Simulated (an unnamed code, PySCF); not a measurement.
C4H9PSSi at 4 levels of theory: results, times and hardware

C4H9PSSi (SMILES [SiH3]C1=CC[PH](=S)C1) has 16 atoms, and is taken here as neutral and with spin multiplicity 1. A run at the CCSD(T)/def2-SVP level (155 basis functions) needed 36 s in the unnamed code, on 4 threads of an Arm Neoverse V1.

Neighbour distances include: P–S 1.95 Å, C–P 1.86 Å, Si–C 1.88 Å, C–C 1.35 to 1.52 Å. Single points, run with the unnamed code. Each run used 4 threads of an Arm Neoverse V1.

Method   Basis                       Energy (hartree)  Correlation energy (hartree)  Wall time  Notes
MP2      def2-TZVPP (376 functions)  −1185.12145       −1.10854                      15 s       19 frozen orbitals
CCSD(T)  def2-SVP (155 functions)    −1184.47333       −1.00161                      36 s       19 frozen orbitals

No cost ratio is given, since the runs differ in settings.

Another geometry was used too. Neighbour distances include: P–S 1.93 Å, C–P 1.84 to 1.85 Å, Si–C 1.88 Å, C–C 1.33 to 1.51 Å. NMR calculation with field gradients and fields on a grid, computed with PySCF 2.14.0 (with in-house routines). Settings: pcSseg-1 (185 functions); density fitting; PBE0. Result: mean C shielding 92.2 ppm, mean H shielding 27.64 ppm, HOMO–LUMO gap 5.87 eV.

Neighbour distances include: P–S 1.93 Å, C–P 1.84 to 1.85 Å, Si–C 1.88 Å, C–C 1.33 to 1.51 Å. Single point, computed with the unnamed code. Settings: def2-SVP (155 functions); no search from other starts. r²SCAN-D4 took 3.3 s on 4 threads of an Arm Neoverse V1. Result: energy −1186.26797 hartree.

The CCSD(T)/def2-SVP run was launched with:
    dft run input.yaml --threads 4 --pin off --max-ram 7830MiB --events-out events.jsonl --progress --plain --runs-dir runs

Each time is the wall time of a single run on a shared host, where other jobs can slow it. The unnamed code was a development build of December 2026, and later builds may differ in speed. Unless noted, its times include a search for a lower state from other starts. The results hold for the settings shown, and need not be converged.
